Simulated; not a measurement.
# What HF and r²SCAN cost for CuSiNH3Cl

CuSiNH3Cl has 7 atoms, and is taken here as neutral and with spin multiplicity 1. A run at the r²SCAN-D4/def2-SVP level (96 basis functions) finished in 6.6 s, on 1 thread of an Intel Xeon at 2.5 GHz (Skylake/Cascade Lake). Every run below took under ten seconds.

Neighbour distances include: Cu–Si 3.01 Å, Cu–N 1.91 Å, Si–N 1.65 Å, Cu–H 1.46 Å. No bond of normal length joins HCl and CuSiNH2, which come within 1.78 Å. Single points, run with an electronic-structure code. Hardware for each run: 1 thread of an Intel Xeon at 2.5 GHz (Skylake/Cascade Lake).

| Method | Basis | Energy (hartree) | Wall time | Notes |
| --- | --- | --- | --- | --- |
| r²SCAN-D4 | def2-SVP (96 functions) | −2446.12606 | 6.6 s | no search from other starts |
| HF | STO-3G (44 functions) | −2415.87742 | 7.5 s |  |

No ratio is drawn from the two times, since the runs differ in settings.

The r²SCAN-D4/def2-SVP run was launched with `dft run input.yaml --threads 1 --pin off --max-ram 2610MiB --events-out events.jsonl --progress --plain --runs-dir runs`.

Each time is the wall time of a single run on a host shared with other jobs, which makes it rough. The times of the program are those of a development build of December 2026. Unless noted, its times include a search for a lower state from other starts. Results belong to these settings; their convergence is not shown here.
